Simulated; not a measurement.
Be2Yb2SiP2: results and run times by method

The system is a crystal of composition Be2Yb2SiP2. A run at the r²SCAN level (7 atoms, 12×12×4 k mesh) took 2.4 min, on 1 thread of an Arm Neoverse N1.

Cell: 7 atoms, space group P-3m1, edges of 3.674, 3.674 and 10.839 Å, angles of 90°, 90° and 120°, 18.10 Å³ per atom. Single points with forces and stress, run with an electronic-structure code. Settings: no spin polarisation. Each one ran with 1 thread of an Arm Neoverse N1.

Method  Basis        k mesh   Gap (eV)  Pressure (GPa)  Largest force (eV/Å)  Wall time
PBE     PAW, 420 eV  6×6×2    none      −0.1            0.013                 12 s
r²SCAN  PAW, 500 eV  12×12×4  none      −0.2            0.030                 2.4 min

No cost ratio is given, since the runs differ in settings.

The r²SCAN run was launched with:
    dft run input.yaml --threads 1 --pin off --max-ram 2560MiB --backend cpu --events-out ev --progress --plain --runs-dir out

Times are wall-clock times, each measured once on a shared host, where other jobs can slow it. The program was a development build of December 2026, and later builds may differ in speed. Results belong to these settings; their convergence is not shown here.
